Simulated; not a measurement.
# SiNHO at 12 levels of theory: results, times and hardware

SiNHO has 4 atoms, and is taken here with a charge of +1 and with spin multiplicity 2. A run at the CCSD(T)/def2-QZVPP level (214 basis functions) needed 38 s, on 4 threads of an Arm Neoverse V2. Every run below took under five minutes.

Neighbour distances: Si–O 1.56 Å, N–O 1.34 Å, N–H 1.03 Å. Single points, computed with an electronic-structure code. Settings: unrestricted.

| Method | Basis | Energy (hartree) | Correlation energy (hartree) | Wall time | Hardware | Notes |
| --- | --- | --- | --- | --- | --- | --- |
| PBE | cc-pVDZ (51 functions) | −419.38378 | – | 2.1 s | 1 thread, Arm Neoverse V2 |  |
| revPBE | cc-pVDZ (51 functions) | −419.57516 | – | 2.2 s | 1 thread, Arm Neoverse V2 |  |
| r²SCAN | cc-pVDZ (51 functions) | −419.57182 | – | 6.0 s | 1 thread, Arm Neoverse V2 |  |
| HF | cc-pVDZ (51 functions) | −418.47100 | – | 0.87 s | 1 thread, Arm Neoverse V2 |  |
| B3LYP | cc-pVDZ (51 functions) | −419.68480 | – | 3.0 s | 1 thread, Arm Neoverse V2 |  |
| PBE0 | cc-pVDZ (51 functions) | −419.40064 | – | 2.9 s | 1 thread, Arm Neoverse V2 |  |
| ωB97M-V | cc-pVDZ (51 functions) | −419.61896 | – | 6.0 s | 1 thread, Arm Neoverse V2 |  |
| B2PLYP | cc-pVDZ (51 functions) | −419.43193 | – | 4.2 s | 1 thread, Arm Neoverse V2 | 7 frozen orbitals |
| MP2 | STO-3G (20 functions) | −413.64898 | −0.12079 | 0.09 s | 1 thread, Arm Neoverse V2 | 7 frozen orbitals; no search from other starts; density fitting |
| RPA@PBE | cc-pVDZ (51 functions) | −419.05349 | −0.62697 | 3.6 s | 1 thread, Arm Neoverse V2 | 7 frozen orbitals |
| CCSD(T) | cc-pVDZ (51 functions) | −418.88785 | −0.41685 | 2.7 s | 1 thread, Arm Neoverse V2 | 7 frozen orbitals |
| CCSD(T) | def2-TZVPP (118 functions) | −419.04851 | −0.51357 | 8.5 s | 1 × NVIDIA H100 + 2 threads, AMD EPYC 7R13 (Zen 3) | 7 frozen orbitals |
| CCSD(T) | def2-QZVPP (214 functions) | −419.09675 | −0.54710 | 38 s | 4 threads, Arm Neoverse V2 | 7 frozen orbitals |
| CCSDT(Q) | cc-pVDZ (51 functions) | −418.89050 | −0.41949 | 65 s | 1 thread, Arm Neoverse V2 | 7 frozen orbitals |

No ratio to PBE/cc-pVDZ is drawn for the higher levels, because of different hardware or settings or searches for a lower state. CCSDT(Q)/cc-pVDZ lies 2.65 millihartree below CCSD(T)/cc-pVDZ.

The CCSD(T)/def2-QZVPP run was launched with `dft run in.yaml --threads 4 --pin off --events-out ev --progress --plain --max-ram 9574MiB`.

Each time is the wall time of a single run on a shared host, where other jobs can slow it. Other jobs may have used the GPU too. The times of the program are those of a development build of December 2026. Unless noted, its times include a search for a lower state from other starts. Results belong to these settings; their convergence is not shown here.
